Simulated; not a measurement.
# C32P at 4 levels of theory: results, times and hardware

The system is a supercell of composition C32P with a charge of +1 per cell. A run at the HSE06 level (33 atoms, 1×1×1 shifted k mesh) needed 8.9 s, on 8 threads of an Intel Xeon 6975P-C (Granite Rapids), building on an earlier run.

Cell: 33 atoms, edges of 6.186 Å, angles of 109.5°, 5.52 Å³ per atom. Single points with forces, run with an electronic-structure code. Settings: a 1×1×1 shifted k mesh; spin-polarised; total moment held. Each run used 8 threads of an Intel Xeon 6975P-C (Granite Rapids).
- LDA (plane waves to 420 eV with PAW (an earlier set)): 1.0 s; gap 0.61 eV, largest force 0.321 eV/Å, net moment 2.00 μB
- PBE (plane waves to 550 eV with PAW (an earlier set)): 1.2 s; gap 1.04 eV, largest force 0.016 eV/Å, net moment 2.00 μB
- r²SCAN (plane waves to 500 eV with PAW (an earlier set)): 2.3 s; gap 1.84 eV, largest force 0.513 eV/Å, net moment 2.00 μB
- HSE06 (plane waves to 420 eV with PAW (an earlier set); started from an earlier run; also populations, field gradients and analysis of states): 8.9 s; largest force 0.436 eV/Å

No ratio to PBE is drawn for r²SCAN or HSE06, since the runs differ in settings. At one k point in this cell, the results of HSE06 may be off.

The HSE06 run was launched with `dft run input.yaml --threads 8 --pin off --max-ram 19783MiB --backend cpu --events-out ev --progress --plain --runs-dir out`.

Times are wall-clock times, each measured once on a shared host, where other jobs can slow it. The program was a development build of December 2026, and later builds may differ in speed. With spin, its times can include a search for a lower state. Gaps lie between the cell's highest filled and lowest empty level on the k mesh. The 1×1×1 mesh is coarse, and a denser one would cost more. Results belong to these settings; their convergence is not shown here.
